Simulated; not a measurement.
# Timings for C4H4O2S: r²SCAN, CCSD(T) and more

C4H4O2S (SMILES Oc1ccc(O)s1) has 11 atoms, and is taken here as neutral and with spin multiplicity 1. A run at the CCSD(T)/def2-SVP level (122 basis functions) finished in 15 s, on 2 threads of an Intel Xeon Platinum 8488C (Sapphire Rapids). Every run below took under a minute.

Neighbour distances include: C–S 1.77 Å, C–O 1.36 Å, C–C 1.38 to 1.43 Å, O–H 0.98 Å. Single points, computed with an electronic-structure code. Hardware for each run: 2 threads of an Intel Xeon Platinum 8488C (Sapphire Rapids).

| Method | Basis | Energy (hartree) | Correlation energy (hartree) | Wall time | Notes |
| --- | --- | --- | --- | --- | --- |
| MP2 | def2-TZVPP (284 functions) | −702.42218 | −1.28110 | 9.3 s | 11 frozen orbitals |
| CCSD(T) | def2-SVP (122 functions) | −701.74100 | −1.09823 | 15 s | 11 frozen orbitals |

No ratio is drawn from the two times, since the runs differ in settings.

Another geometry was used too. Neighbour distances include: C–S 1.75 Å, C–O 1.35 Å, C–C 1.35 to 1.42 Å, O–H 0.96 Å. Single point, run with an electronic-structure code. Settings: def2-SVP (122 functions); no search from other starts. r²SCAN-D4 took 1.6 s on 2 threads of an Intel Xeon Platinum 8488C (Sapphire Rapids). Result: energy −702.89629 hartree, HOMO–LUMO gap 3.82 eV.

The CCSD(T)/def2-SVP run was launched with `dft run input.yaml --threads 2 --pin off --max-ram 5220MiB --events-out events.jsonl --progress --plain --runs-dir runs`.

Times are wall-clock times, each measured once on a host shared with other jobs, which makes it rough. The program was a development build of December 2026, and later builds may differ in speed. Unless noted, its times include a search for a lower state from other starts. Results belong to these settings; their convergence is not shown here.
